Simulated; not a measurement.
# What PBEsol and HSE06 cost for C87H76

The system is a periodic cell of composition C87H76. A run at the HSE06 level (163 atoms, 1×1×1 k mesh) needed 3.0 min, on one NVIDIA GB300 GPU and 8 threads of an Arm Neoverse V2. Every run below took under five minutes.

Cell: 163 atoms, edges of 20.800 Å, angles of 90°. Single point with forces, populations and analysis of states, computed with an electronic-structure code. Settings: plane waves to 420 eV with PAW; a 1×1×1 k mesh; no spin polarisation. HSE06 took 3.0 min on one NVIDIA GB300 GPU and 8 threads of an Arm Neoverse V2. Result: gap 4.77 eV, largest force 0.423 eV/Å.

Starting cell: 163 atoms, edges of 20.800 Å, angles of 90°. Its atoms' positions may differ from those above. Relaxation of the atoms, run with an electronic-structure code. Further output: populations. Settings: plane waves to 420 eV with PAW; a 1×1×1 k mesh; no spin polarisation. PBEsol took 20 s on one NVIDIA GB300 GPU and 8 threads of an Arm Neoverse V2. Result: gap 3.88 eV.

The HSE06 run was launched with `dft run in.yaml --threads 8 --pin off --max-ram 118750MiB --runs-dir r --events-out ev --progress --plain --backend cuda --devices 0,`.

Times are wall-clock times, each measured once on a host shared with other jobs, which makes it rough. Other jobs may have used the GPU too. The program was a development build of December 2026, and later builds may differ in speed. Gaps lie between the cell's highest filled and lowest empty level on the k mesh. Results belong to these settings; their convergence is not shown here.
